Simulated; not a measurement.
MoH2O3F2: results and run times by method

MoH2O3F2 (SMILES [O]=[Mo]([OH])([OH])([F])[F]) has 8 atoms, and is taken here as neutral and with spin multiplicity 1. A run at the CCSD(T)/def2-TZVPP level (239 basis functions) finished in 4.7 min, on 4 threads of an Intel Xeon Platinum 8259CL (Cascade Lake). Every run below took under five minutes.

Neighbour distances: Mo–F 1.84 to 1.86 Å, Mo–O 1.65 to 1.87 Å, O–H 0.96 Å. Single points, run with an electronic-structure code. Settings: core potential. Each run used 4 threads of an Intel Xeon Platinum 8259CL (Cascade Lake).

Method        Basis                       Energy (hartree)  Correlation energy (hartree)  HOMO–LUMO gap (eV)  Dipole (D)  Wall time  Notes
LDA           def2-TZVPP (239 functions)  −492.22850        –                             3.45                –           1.4 s
BLYP-D4       def2-TZVPP (239 functions)  −495.15763        –                             3.42                –           2.4 s
B97M-V        def2-TZVPP (239 functions)  −495.04843        –                             3.89                –           8.0 s
r²SCAN-D4     def2-TZVPP (239 functions)  −495.04929        –                             3.80                3.70        4.8 s      also forces
CAM-B3LYP-D4  def2-TZVPP (239 functions)  −495.01139        –                             8.34                –           4.0 s
HSE06-D4      def2-TZVPP (239 functions)  −494.71000        –                             5.00                –           3.6 s
PBE0-D4       def2-TZVPP (239 functions)  −494.72828        –                             5.79                –           3.3 s
B2PLYP        def2-TZVPP (239 functions)  −494.85097        –                             –                   –           8.5 s      5 frozen orbitals
MP2           def2-QZVPP (426 functions)  −494.48042        −1.99343                      –                   –           20 s       5 frozen orbitals
RPA@PBE       def2-TZVPP (239 functions)  −494.97378        −2.63340                      –                   –           6.5 s      5 frozen orbitals
CCSD(T)       def2-TZVPP (239 functions)  −494.31451        −1.85350                      –                   –           4.7 min    5 frozen orbitals

On like hardware and at like settings, B2PLYP/def2-TZVPP took about 5.9 times as long as LDA/def2-TZVPP, RPA@PBE/def2-TZVPP about 4.5 times and CCSD(T)/def2-TZVPP about 190 times. No ratio to LDA/def2-TZVPP is drawn for r²SCAN-D4/def2-TZVPP or MP2/def2-QZVPP, since the runs differ in settings.

Another geometry was used too. Neighbour distances: Mo–F 1.84 to 1.90 Å, Mo–O 1.65 to 1.86 Å, O–H 0.96 Å. Single points, run with an electronic-structure code. Settings: core potential.

Method   Basis                       Energy (hartree)  Correlation energy (hartree)  HOMO–LUMO gap (eV)  Dipole (D)  Wall time  Hardware                                            Notes
PBE-D4   def2-TZVPP (239 functions)  −494.82394        –                             3.72                2.68        3.5 s      2 threads, AMD EPYC 7R13 (Zen 3)                    also forces
MP2      def2-QZVPP (426 functions)  −494.48410        −1.99502                      –                   –           4.5 s      1 × NVIDIA H100 + 2 threads, AMD EPYC 7R13 (Zen 3)  5 frozen orbitals
CCSD(T)  def2-TZVPP (239 functions)  −494.31776        −1.85451                      –                   –           11 s       1 × NVIDIA H100 + 2 threads, AMD EPYC 7R13 (Zen 3)  5 frozen orbitals

No ratio to PBE-D4/def2-TZVPP is drawn for MP2/def2-QZVPP or CCSD(T)/def2-TZVPP, since the runs differ in hardware and settings.

Neighbour distances at the start: Mo–F 1.81 Å, Mo–O 1.65 to 1.74 Å, O–H 0.96 Å. Geometry optimisation, run with an electronic-structure code. Settings: def2-TZVP (207 functions); core potential. PBE0-D4 took 69 s on one NVIDIA H100 GPU and 2 threads of an AMD EPYC 7R13 (Zen 3). Result: energy −494.71764 hartree, dipole 2.76 D.

The CCSD(T)/def2-TZVPP (CPU) run was launched with:
    dft run in.yaml --threads 4 --pin off --events-out ev --progress --plain --max-ram 10444MiB

Times are wall-clock times, each measured once on a host shared with other jobs, which makes it rough. Other jobs may have used the GPU too. The times of the program are those of a development build of December 2026. Unless noted, its times include a search for a lower state from other starts. The results hold for the settings shown, and need not be converged.
